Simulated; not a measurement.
# KZn26S27 at 2 levels of theory: results, times and hardware

The system is a supercell of composition KZn26S27 with a charge of −1 per cell. A run at the r²SCAN level (54 atoms, 2×2×2 k mesh) finished in 89 s, on 4 threads of an Arm Neoverse V1. Every run below took under five minutes.

Starting cell: 54 atoms, edges of 11.464 Å, angles of 60°, 19.73 Å³ per atom. Relaxation of the atoms, run with an electronic-structure code. Further output: populations and field gradients. Settings: plane waves to 420 eV with PAW; a 2×2×2 k mesh; no spin polarisation. PBE took 94 s on 4 threads of an Arm Neoverse V1. Result: gap 1.88 eV.

Cell: 54 atoms, edges of 11.464 Å, angles of 60°, 19.73 Å³ per atom. Its atoms' positions may differ from those above. Single point with forces, stress, populations, fields on a grid and field gradients, computed with an electronic-structure code. Settings: plane waves to 500 eV with PAW; a 2×2×2 k mesh; no spin polarisation. r²SCAN took 89 s on 4 threads of an Arm Neoverse V1. Result: gap 2.42 eV, largest force 0.086 eV/Å.

The r²SCAN run was launched with `dft run input.yaml --threads 4 --pin off --max-ram 8192MiB --backend cpu --events-out ev --progress --plain --runs-dir out`.

Times are wall-clock times, each measured once on a shared host, where other jobs can slow it. The program was a development build of December 2026, and later builds may differ in speed. Gaps lie between the cell's highest filled and lowest empty level on the k mesh. The results hold for the settings shown, and need not be converged.
